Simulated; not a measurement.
The cost of calculations on HfTiW4

The system is a crystal of composition HfTiW4. A run at the r²SCAN level (6 atoms, 8×8×8 k mesh) took 3.9 min, on 1 thread of an Arm Neoverse V1. Every run below took under five minutes.

Cell: 6 atoms, space group F-43m, edges of 5.338 Å, angles of 60°, 17.93 Å³ per atom. Single points with forces, stress, bands on a path, DOS, Bader charges and populations, computed with an electronic-structure code. Settings: an 8×8×8 k mesh; no spin polarisation. Hardware for each run: 1 thread of an Arm Neoverse V1.

Method  Basis        Gap (eV)  Pressure (GPa)  Wall time  Notes
PBE     PAW, 420 eV  none      0.0             2.7 min
PBEsol  PAW, 420 eV  none      −6.6            2.6 min
r²SCAN  PAW, 500 eV  none      −3.0            3.9 min    also fields on a grid

No ratio to PBE is drawn for r²SCAN, since the runs differ in settings.

The r²SCAN run was launched with:
    dft run input.yaml --threads 1 --pin off --max-ram 2560MiB --backend cpu --events-out ev --progress --plain --runs-dir out

Times are wall-clock times, each measured once on a shared host, where other jobs can slow it. The program was a development build of December 2026, and later builds may differ in speed. Results belong to these settings; their convergence is not shown here.
